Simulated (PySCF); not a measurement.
The cost of calculations on NoH2O

NoH2O has 4 atoms, and is taken here with a charge of +2 and with spin multiplicity 1. A run at the TPSS level (111 basis functions) needed 11 s in PySCF, on 2 threads of an Intel Xeon Platinum 8375C (Ice Lake), building on an earlier run. Every run below took under a minute.

Neighbour distances: No–O 2.31 Å, O–H 0.98 Å. Single points with forces, computed with PySCF 2.14.0. Settings: No Stuttgart RSC 1997 with ECP60, O def2-SVP, H def2-SVP (111 functions); density fitting; started from an earlier run. Each run used 2 threads of an Intel Xeon Platinum 8375C (Ice Lake).

Method  Energy (hartree)  HOMO–LUMO gap (eV)  Wall time
BP86    −1024.87384       3.73                9.1 s
TPSS    −1024.28152       3.61                11 s

No ratio is drawn from the two times, because of a start from an earlier run.

The TPSS run was launched with:
    OMP_NUM_THREADS=2 python run.py

Each time is the wall time of a single run on a host shared with other jobs, which makes it rough. Results belong to these settings; their convergence is not shown here.
